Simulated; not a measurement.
# Timings for Lu2Au: PBE and r²SCAN

The system is a crystal of composition Lu2Au. A relaxation of cell and atoms at the r²SCAN level (12 atoms, 6×6×4 k mesh) needed 5.7 min, on 8 threads of an Arm Neoverse V2.

Starting cell: 12 atoms, space group Pnma, edges of 6.949, 4.826 and 8.696 Å, angles of 90°, 24.30 Å³ per atom. Relaxation of cell and atoms, computed with an electronic-structure code. Further output: fields on a grid. Settings: plane waves to 500 eV with PAW; a 6×6×4 k mesh; no spin polarisation. r²SCAN took 5.7 min on 8 threads of an Arm Neoverse V2. Result: relaxed volume 24.18 Å³/atom, no gap.

Starting cell: 12 atoms, space group Pnma, edges of 6.926, 4.810 and 8.668 Å, angles of 90°, 24.06 Å³ per atom. Relaxation of cell and atoms, computed with an electronic-structure code. Settings: plane waves to 420 eV with PAW; a 6×8×6 k mesh; no spin polarisation. PBE took 20 min on 1 thread of an Intel Xeon Platinum 8488C (Sapphire Rapids). Result: relaxed volume 24.73 Å³/atom, no gap.

The r²SCAN run was launched with `dft run input.yaml --threads 8 --pin off --max-ram 14336MiB --backend cpu --events-out ev --progress --plain --runs-dir out`.

Times are wall-clock times, each measured once on a shared host, where other jobs can slow it. The times of the program are those of a development build of December 2026. Results belong to these settings; their convergence is not shown here.
